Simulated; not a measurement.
# What r²SCAN and CCSD(T) cost for C4H2FN3

C4H2FN3 (SMILES N#Cc1n[nH]cc1F) has 10 atoms, and is taken here as neutral and with spin multiplicity 1. A run at the CCSD(T)/def2-SVP level (122 basis functions) finished in 32 s, on 2 threads of an Arm Neoverse V1. Every run below took under a minute.

Neighbour distances include: C–F 1.31 Å, N–N 1.32 Å, C–N 1.16 to 1.36 Å, C–C 1.38 to 1.42 Å. Single points, run with an electronic-structure code. Hardware for each run: 2 threads of an Arm Neoverse V1.

| Method | Basis | Energy (hartree) | Correlation energy (hartree) | Wall time | Notes |
| --- | --- | --- | --- | --- | --- |
| MP2 | def2-TZVPP (276 functions) | −416.96865 | −1.44556 | 11 s | 8 frozen orbitals |
| CCSD(T) | def2-SVP (122 functions) | −416.27025 | −1.23352 | 32 s | 8 frozen orbitals |

No cost ratio is given, since the runs differ in settings.

Another geometry was used too. Neighbour distances include: C–F 1.33 Å, N–N 1.32 Å, C–N 1.14 to 1.35 Å, C–C 1.38 to 1.42 Å. Single point, run with an electronic-structure code. Settings: def2-SVP (122 functions); no search from other starts. r²SCAN-D4 took 2.5 s on 2 threads of an Arm Neoverse V1. Result: energy −417.14027 hartree, HOMO–LUMO gap 5.11 eV.

The CCSD(T)/def2-SVP run was launched with `dft run input.yaml --threads 2 --pin off --max-ram 5220MiB --events-out events.jsonl --progress --plain --runs-dir runs`.

Times are wall-clock times, each measured once on a shared host, where other jobs can slow it. The times of the program are those of a development build of December 2026. Unless noted, its times include a search for a lower state from other starts. The results hold for the settings shown, and need not be converged.
